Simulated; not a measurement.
# Timings for AlBH3Cl: PBE, CCSD(T) and more

AlBH3Cl has 6 atoms, and is taken here as neutral and with spin multiplicity 1. A run at the CCSD(T)/def2-TZVPP level (157 basis functions) finished in 16 s, on 2 threads of an Arm Neoverse V1. Every run below took under a minute.

Neighbour distances include: B–Cl 1.89 Å, Al–B 1.98 Å, Cl–H 1.34 Å, Al–H 1.59 Å. Single points, computed with an electronic-structure code. Settings: def2-TZVPP (157 functions). Hardware for each run: 2 threads of an Arm Neoverse V1.

| Method | Energy (hartree) | Correlation energy (hartree) | HOMO–LUMO gap (eV) | Wall time | Notes |
| --- | --- | --- | --- | --- | --- |
| PBE-D4 | −728.80803 | – | – | 1.9 s |  |
| r²SCAN-D4 | −729.09109 | – | – | 3.2 s |  |
| B3LYP-D4 | −729.22004 | – | – | 2.2 s |  |
| PBE0-D4 | −728.86594 | – | 2.89 | 2.2 s |  |
| ωB97M-V | −729.09805 | – | – | 7.5 s |  |
| CCSD(T) | −728.16531 | −0.46003 | – | 16 s | 11 frozen orbitals |

On like hardware and at like settings, r²SCAN-D4 took about 1.7 times as long as PBE-D4, ωB97M-V about 4.0 times and CCSD(T) about 8.6 times.

The CCSD(T) run was launched with `dft run in.yaml --threads 2 --pin off --events-out ev --progress --plain --max-ram 4352MiB`.

Times are wall-clock times, each measured once on a host shared with other jobs, which makes it rough. The program was a development build of December 2026, and later builds may differ in speed. Unless noted, its times include a search for a lower state from other starts. The results hold for the settings shown, and need not be converged.
